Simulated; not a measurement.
Si2H4OI4 at 10 levels of theory: results, times and hardware

Si2H4OI4 has 11 atoms, and is taken here as neutral and with spin multiplicity 1. A run at the CCSD(T)/def2-TZVPP level took 57 s, on one NVIDIA H100 GPU and 2 threads of an AMD EPYC 7R13 (Zen 3). Every run below took under a minute.

Neighbour distances: Si–I 2.43 to 2.45 Å, Si–O 1.67 Å, Si–H 1.49 to 1.50 Å, O–H 0.96 Å. No bond of normal length joins SiI4 and SiH4O, which come within 3.05 Å. Single points, computed with an electronic-structure code. Settings: def2-TZVPP; core potential.

Method     Energy (hartree)  Dipole (D)  Wall time  Hardware                                            Notes
LDA        −1843.17350       0.81        1.8 s      8 threads, Intel Xeon 6975P-C (Granite Rapids)      also forces
PBE-D4     −1847.29254       0.78        2.2 s      8 threads, Intel Xeon 6975P-C (Granite Rapids)      also forces
B97M-V     −1847.46975       0.81        7.0 s      8 threads, Intel Xeon 6975P-C (Granite Rapids)      also forces
r²SCAN-D4  −1848.08652       0.83        3.9 s      8 threads, Intel Xeon 6975P-C (Granite Rapids)      also forces
B3LYP-D4   −1848.15368       0.87        7.0 s      8 threads, Intel Xeon 6975P-C (Granite Rapids)      also forces
PBE0-D4    −1847.45178       0.86        7.0 s      8 threads, Intel Xeon 6975P-C (Granite Rapids)      also forces
ωB97M-V    −1847.57097       0.89        11 s       8 threads, Intel Xeon 6975P-C (Granite Rapids)      also forces
B2PLYP     −1846.74322       –           7.8 s      8 threads, Intel Xeon 6975P-C (Granite Rapids)
MP2        −1844.44371       –           6.9 s      8 threads, Intel Xeon 6975P-C (Granite Rapids)
CCSD(T)    −1844.40465       –           57 s       1 × NVIDIA H100 + 2 threads, AMD EPYC 7R13 (Zen 3)

At the same numerical settings on the same kind of machine, r²SCAN-D4 took about 1.8 times as long as PBE-D4, and ωB97M-V about 5.1 times. No ratio to PBE-D4 is drawn for B2PLYP, MP2 or CCSD(T), since the runs differ in hardware or settings.

The MP2 run was launched with:
    dft run input.yaml --threads 8 --pin off --max-ram 18432MiB --backend cpu --events-out ev --progress --plain --runs-dir out

Each time is the wall time of a single run on a host shared with other jobs, which makes it rough. Other jobs may have used the GPU too. The times of the program are those of a development build of December 2026. Unless noted, its times include a search for a lower state from other starts. Results belong to these settings; their convergence is not shown here.
